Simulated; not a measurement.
# MgSiPH5 at 2 levels of theory: results, times and hardware

MgSiPH5 (SMILES [MgH2-][SiH+]P) has 8 atoms, and is taken here as neutral and with spin multiplicity 1. A run at the r²SCAN-D4/def2-SVP level (79 basis functions) took 1.7 s, on 2 threads of an Intel Xeon at 2.7 GHz. Every run below took under ten seconds.

Neighbour distances include: Si–P 2.26 Å, Mg–Si 2.72 Å, P–H 1.40 Å, Si–H 1.51 Å. Single points, run with an electronic-structure code. Hardware for each run: 2 threads of an Intel Xeon at 2.7 GHz.
- r²SCAN-D4 (def2-SVP, 79 functions; no search from other starts): 1.7 s; energy −833.46094 hartree
- HF (STO-3G, 32 functions): 0.21 s; energy −822.39466 hartree

No cost ratio is given, since the runs differ in settings.

The r²SCAN-D4/def2-SVP run was launched with `dft run input.yaml --threads 2 --pin off --max-ram 4350MiB --events-out events.jsonl --progress --plain --runs-dir runs`.

Each time is the wall time of a single run on a shared host, where other jobs can slow it. The program was a development build of December 2026, and later builds may differ in speed. Unless noted, its times include a search for a lower state from other starts. The results hold for the settings shown, and need not be converged.
